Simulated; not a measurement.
# How long does CCSD(T) take for BNH4SeO?

BNH4SeO (SMILES NB(O)[SeH]) has 8 atoms, and is taken here as neutral and with spin multiplicity 1. A run at the CCSD(T)/def2-TZVPP level (197 basis functions) needed 54 s, on 2 threads of an Intel Xeon Platinum 8581C (Emerald Rapids). Every run below took under a minute.

Neighbour distances include: B–Se 1.97 Å, B–O 1.37 Å, B–N 1.40 Å, Se–H 1.47 Å. Single points, computed with an electronic-structure code. Each run used 2 threads of an Intel Xeon Platinum 8581C (Emerald Rapids).

| Method | Basis | Energy (hartree) | Correlation energy (hartree) | HOMO–LUMO gap (eV) | Dipole (D) | Wall time | Notes |
| --- | --- | --- | --- | --- | --- | --- | --- |
| BLYP-D4 | def2-TZVPP (197 functions) | −2558.97860 | – | 4.66 | – | 1.4 s |  |
| revPBE-D4 | def2-TZVPP (197 functions) | −2558.74176 | – | 4.87 | – | 1.3 s |  |
| B97M-V | def2-TZVPP (197 functions) | −2558.51624 | – | 5.38 | – | 4.7 s |  |
| r²SCAN-D4 | def2-TZVPP (197 functions) | −2558.88251 | – | 5.62 | 3.81 | 2.8 s | also forces |
| HSE06-D4 | def2-TZVPP (197 functions) | −2558.51232 | – | 6.08 | – | 2.2 s |  |
| PBE0-D4 | def2-TZVPP (197 functions) | −2558.51758 | – | 6.85 | – | 2.0 s |  |
| ωB97X-V | def2-TZVPP (197 functions) | −2558.70462 | – | 11.03 | – | 5.5 s |  |
| PBE-QIDH | def2-TZVPP (197 functions) | −2558.17616 | – | – | – | 3.8 s | 12 frozen orbitals |
| MP2 | def2-QZVPP (380 functions) | −2557.58976 | −1.17114 | – | – | 16 s | 12 frozen orbitals |
| RPA@PBE | def2-TZVPP (197 functions) | −2557.59777 | −1.28250 | – | – | 3.7 s | 12 frozen orbitals |
| CCSD(T) | def2-TZVPP (197 functions) | −2557.24156 | −0.87785 | – | – | 54 s | 12 frozen orbitals |

On like hardware and at like settings, PBE-QIDH/def2-TZVPP took about 2.8 times as long as BLYP-D4/def2-TZVPP, RPA@PBE/def2-TZVPP about 2.7 times and CCSD(T)/def2-TZVPP about 40 times. No ratio to BLYP-D4/def2-TZVPP is drawn for r²SCAN-D4/def2-TZVPP or MP2/def2-QZVPP, since the runs differ in settings.

The CCSD(T)/def2-TZVPP run was launched with `dft run in.yaml --threads 2 --pin off --events-out ev --progress --plain --max-ram 4352MiB`.

Times are wall-clock times, each measured once on a host shared with other jobs, which makes it rough. The program was a development build of December 2026, and later builds may differ in speed. Unless noted, its times include a search for a lower state from other starts. Results belong to these settings; their convergence is not shown here.
